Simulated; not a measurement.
# What PBE and HSE06 cost for TiSnO4

The system is a crystal of composition TiSnO4. A run at the HSE06 level (6 atoms, 4×4×4 k mesh) took 31 s, on 4 threads of an Intel Xeon Platinum 8488C (Sapphire Rapids). Every run below took under a minute.

Cell: 6 atoms, space group P-4m2, edges of 3.453, 3.453 and 5.339 Å, angles of 90°, 10.61 Å³ per atom. Single points with forces, stress and bands on a path, run with an electronic-structure code. Settings: no spin polarisation. Each one ran with 4 threads of an Intel Xeon Platinum 8488C (Sapphire Rapids).

| Method | Basis | k mesh | Gap (eV) | Pressure (GPa) | Largest force (eV/Å) | Wall time |
| --- | --- | --- | --- | --- | --- | --- |
| PBE | PAW, 420 eV | 8×8×6 | 2.52 | 6.9 | 0.343 | 3.5 s |
| r²SCAN | PAW, 500 eV | 8×8×6 | 2.99 | 0.0 | 0.002 | 5.1 s |
| HSE06 | PAW, 420 eV | 4×4×4 | 4.02 | −2.5 | 0.171 | 31 s |
| PBE0 | PAW, 420 eV | 4×4×4 | 4.76 | −2.7 | 0.177 | 31 s |

No ratio to PBE is drawn for r²SCAN, HSE06 or PBE0, since the runs differ in settings.

Starting cell: 6 atoms, space group P-4m2, edges of 3.482, 3.482 and 5.447 Å, angles of 90°, 11.01 Å³ per atom. Relaxations of cell and atoms, run with an electronic-structure code. Settings: a 6×6×4 k mesh; no spin polarisation. Each run used 4 threads of an Intel Xeon Platinum 8488C (Sapphire Rapids).

| Method | Basis | Relaxed volume (Å³/atom) | Gap (eV) | Wall time | Notes |
| --- | --- | --- | --- | --- | --- |
| PBEsol | PAW, 420 eV | 10.52 | 2.35 | 10 s | also fields on a grid |
| r²SCAN | PAW, 500 eV | 10.61 | 2.99 | 15 s |  |

No cost ratio is given, since the runs differ in settings.

The HSE06 run was launched with `dft run input.yaml --threads 4 --pin off --max-ram 6451MiB --backend cpu --events-out ev --progress --plain --runs-dir out`.

Each time is the wall time of a single run on a shared host, where other jobs can slow it. The program was a development build of December 2026, and later builds may differ in speed. Gaps are read on the k mesh, which can miss the band edges. Results belong to these settings; their convergence is not shown here.
